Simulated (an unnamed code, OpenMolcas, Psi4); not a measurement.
SiHOCl2F: results and run times by method

SiHOCl2F (SMILES O[Si](F)(Cl)Cl) has 6 atoms, and is taken here as neutral and with spin multiplicity 3, which need not be its ground state. A run at the CCSD(T)/def2-SVP level (87 basis functions) finished in 62 s in the unnamed code, on 1 thread of an AMD EPYC 9R45 (Zen 5). Every run below took under five minutes.

Neighbour distances: Si–Cl 2.01 to 2.03 Å, Si–F 1.58 Å, Si–O 1.61 Å, O–H 0.96 Å. Single points, run with the unnamed code. Settings: def2-SVP (87 functions); unrestricted. Each run used 1 thread of an AMD EPYC 9R45 (Zen 5).

Method    Energy (hartree)  Correlation energy (hartree)  Wall time  Notes
BLYP      −1384.93807       –                             15 s
PBE       −1384.27508       –                             16 s
r²SCAN    −1384.80150       –                             28 s
HF        −1382.20888       –                             22 s
B3LYP     −1384.99332       –                             24 s
HSE06     −1384.32374       –                             30 s
ωB97M-V   −1384.83311       –                             3.3 min
PBE-QIDH  −1383.97067       –                             23 s       17 frozen orbitals
MP2       −1382.89345       −0.68457                      18 s       17 frozen orbitals
RPA@PBE   −1383.26957       −1.19666                      27 s       17 frozen orbitals
CCSD(T)   −1382.95092       −0.74204                      62 s       17 frozen orbitals

No ratio to PBE is drawn for the higher levels, because of different settings or searches for a lower state. MP2 gives 92 % of the correlation energy of CCSD(T).

The geometry is the same as above. Single points, computed with Psi4 1.11. Settings: def2-SVP (87 functions); unrestricted.

Method      Energy (hartree)  Correlation energy (hartree)  Dipole (D)  Hardware                                       Notes
PBE         −1384.27508       –                             0.94        1 thread, AMD EPYC 7R43 (Zen 3)                also forces
r²SCAN      −1384.80135       –                             1.05        1 thread, AMD EPYC 7R43 (Zen 3)
HF          −1382.17374       –                             5.33        1 thread, AMD EPYC 7R43 (Zen 3)                also forces
B3LYP       −1384.99332       –                             1.09        1 thread, Intel Xeon 6975P-C (Granite Rapids)
DSD-PBEP86  −1383.65923       –                             –           1 thread, Intel Xeon 6975P-C (Granite Rapids)  17 frozen orbitals; density fitting for correlation
MP2         −1382.88353       −0.70980                      –           1 thread, AMD EPYC 7R43 (Zen 3)                17 frozen orbitals
MP3         −1382.91090       −0.73716                      –           1 thread, Intel Xeon 6975P-C (Granite Rapids)  17 frozen orbitals
CCSD        −1382.92525       −0.75152                      –           1 thread, AMD EPYC 7R43 (Zen 3)                17 frozen orbitals

MP2 gives 94 % of the correlation energy of CCSD. The T1 diagnostic reaches 0.091, so coupled cluster is less dependable here than usual.

The geometry is the same as above. Single points, computed with OpenMolcas 26.06. Settings: def2-SVP (87 functions). Hardware for each run: 1 thread of an Intel Xeon 6975P-C (Granite Rapids).

Method   Energy (hartree)  Dipole (D)  Notes
PBE      −1384.27507       0.94        unrestricted
r²SCAN   −1384.80154       1.05        unrestricted
HF       −1382.20888       2.27        unrestricted
B3LYP    −1384.99332       1.09        unrestricted
CCSD(T)  −1382.95088       –           17 frozen orbitals; restricted open-shell

The CCSD(T) (unnamed code) run was launched with:
    dft run job.yaml --threads 1 --pin off --max-ram 3480MiB --events-out events.jsonl --progress --plain --runs-dir runs

Times are wall-clock times, each measured once on a shared host, where other jobs can slow it. The unnamed code was a development build of December 2026, and later builds may differ in speed. Unless noted, its times include a search for a lower state from other starts. Results belong to these settings; their convergence is not shown here.
